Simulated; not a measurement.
# How long does r²SCAN take for CoAl31O47?

The system is a supercell of composition CoAl31O47 with a charge of −1 per cell. A run at the r²SCAN level (79 atoms, 1×1×1 k mesh) needed 15 s, on 8 threads of an AMD EPYC 9R45 (Zen 5).

Cell: 79 atoms, edges of 10.361 Å, angles of 55.3°, 8.87 Å³ per atom. Single points with forces, run with an electronic-structure code. Settings: spin-polarised; total moment held. Hardware for each run: 8 threads of an AMD EPYC 9R45 (Zen 5).
- PBE (plane waves to 420 eV with PAW (an earlier set); 2×2×2 shifted mesh; started from an earlier run; also populations, field gradients and analysis of states): 33 s; gap 0.37 eV, largest force 0.132 eV/Å, net moment 1.00 μB
- r²SCAN (plane waves to 500 eV with PAW (an earlier set); 1×1×1 mesh): 15 s; gap 0.94 eV, net moment 1.00 μB

No cost ratio is given, since the runs differ in settings.

The r²SCAN run was launched with `dft run input.yaml --threads 8 --pin off --max-ram 18841MiB --backend cpu --events-out ev --progress --plain --runs-dir out`.

Each time is the wall time of a single run on a shared host, where other jobs can slow it. The program was a development build of December 2026, and later builds may differ in speed. With spin, its times can include a search for a lower state. Gaps lie between the cell's highest filled and lowest empty level on the k mesh. The 1×1×1 mesh is coarse, and a denser one would cost more. Some runs may not have reached the lowest state. The results hold for the settings shown, and need not be converged.
